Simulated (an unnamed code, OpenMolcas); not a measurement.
# How long does CCSD(T) take for CH3NO2?

CH3NO2 has 7 atoms, and is taken here as neutral and with spin multiplicity 1. A run at the CCSD(T)/def2-TZVPP level (166 basis functions) needed 25 s in the unnamed code, on 4 threads of an Arm Neoverse V1.

Neighbour distances: C–O 1.21 to 1.35 Å, C–N 1.35 Å, O–H 0.96 Å, N–H 1.00 Å. The geometry need not be a minimum. Single points, run with the unnamed code. Hardware for each run: 4 threads of an Arm Neoverse V1.

| Method | Basis | Energy (hartree) | Correlation energy (hartree) | HOMO–LUMO gap (eV) | Wall time | Notes |
| --- | --- | --- | --- | --- | --- | --- |
| LDA | def2-TZVPP (166 functions) | −243.39163 | – | – | 0.55 s |  |
| PBE-D4 | def2-TZVPP (166 functions) | −244.99394 | – | – | 0.90 s |  |
| B97M-V | def2-TZVPP (166 functions) | −245.19872 | – | – | 3.7 s |  |
| r²SCAN-D4 | def2-TZVPP (166 functions) | −245.13283 | – | – | 2.0 s |  |
| B3LYP-D4 | def2-TZVPP (166 functions) | −245.26223 | – | – | 1.2 s |  |
| PBE0-D4 | def2-TZVPP (166 functions) | −244.99228 | – | 8.99 | 1.2 s |  |
| ωB97M-V | def2-TZVPP (166 functions) | −245.18020 | – | – | 3.5 s |  |
| B2PLYP | def2-TZVPP (166 functions) | −245.08482 | – | – | 2.1 s | 4 frozen orbitals |
| MP2 | def2-QZVPP (318 functions) | −244.84236 | −0.89439 | – | 8.0 s | 4 frozen orbitals |
| RPA@PBE | def2-TZVPP (166 functions) | −245.15861 | −1.26943 | – | 2.4 s | 4 frozen orbitals |
| CCSD(T) | def2-TZVPP (166 functions) | −244.80898 | −0.87212 | – | 25 s | 4 frozen orbitals |

At the same numerical settings on the same kind of machine, B2PLYP/def2-TZVPP took about 0.56 times as long as B97M-V/def2-TZVPP, RPA@PBE/def2-TZVPP about 0.66 times and CCSD(T)/def2-TZVPP about 6.8 times. A ratio under one can come from fewer iterations or a quieter host. No ratio to B97M-V/def2-TZVPP is drawn for MP2/def2-QZVPP, since the runs differ in settings.

Another geometry was used too. Neighbour distances: C–O 1.20 to 1.35 Å, C–N 1.35 Å, O–H 0.97 Å, N–H 1.00 Å. Single points, run with OpenMolcas 26.06.

| Method | Basis | Energy (hartree) | Correlation energy (hartree) | HOMO–LUMO gap (eV) | Dipole (D) | Notes |
| --- | --- | --- | --- | --- | --- | --- |
| PBE | def2-SVPD (110 functions) | −244.72613 | – | 6.13 | 2.56 | also forces |
| TPSS | def2-SVPD (110 functions) | −245.01203 | – | 6.39 | 2.57 | also forces |
| HF | def2-SVPD (110 functions) | −243.66067 | – | 14.22 | 2.76 | also forces |
| B3LYP | 6-31G* (66 functions) | −245.13000 | – | 9.12 | 2.42 | Cartesian functions; also forces |
| MP2 | def2-SVPD (110 functions) | −244.35176 | −0.69109 | – | – | 4 frozen orbitals |
| CCSD(T) | def2-SVPD (110 functions) | −244.39091 | −0.73024 | – | – | 4 frozen orbitals; Cholesky decomposition |

The CCSD(T)/def2-TZVPP run was launched with `dft run in.yaml --threads 4 --pin off --events-out ev --progress --plain --max-ram 9574MiB`.

Each time is the wall time of a single run on a host shared with other jobs, which makes it rough. The unnamed code was a development build of December 2026, and later builds may differ in speed. Unless noted, its times include a search for a lower state from other starts. Results belong to these settings; their convergence is not shown here.
